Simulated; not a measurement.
# Al2SiNH7 at 2 levels of theory: results, times and hardware

Al2SiNH7 has 11 atoms, and is taken here as neutral and with spin multiplicity 1. A run at the r²SCAN-D4/def2-SVP level (103 basis functions) finished in 1.1 s, on 2 threads of an Intel Xeon 6975P-C (Granite Rapids).

Neighbour distances include: Al–Si 2.43 to 2.49 Å, Al–Al 2.92 Å, Al–N 1.93 to 1.98 Å, Si–H 1.50 Å. Single points, run with an electronic-structure code. Each one ran with 2 threads of an Intel Xeon 6975P-C (Granite Rapids).
- r²SCAN-D4 (def2-SVP, 103 functions; no search from other starts): 1.1 s; energy −832.89071 hartree, HOMO–LUMO gap 1.49 eV
- HF (STO-3G, 39 functions): 0.12 s; energy −821.40621 hartree

No cost ratio is given, since the runs differ in settings.

The r²SCAN-D4/def2-SVP run was launched with `dft run input.yaml --threads 2 --pin off --max-ram 4350MiB --events-out events.jsonl --progress --plain --runs-dir runs`.

Times are wall-clock times, each measured once on a host shared with other jobs, which makes it rough. The times of the program are those of a development build of December 2026. Unless noted, its times include a search for a lower state from other starts. The results hold for the settings shown, and need not be converged.
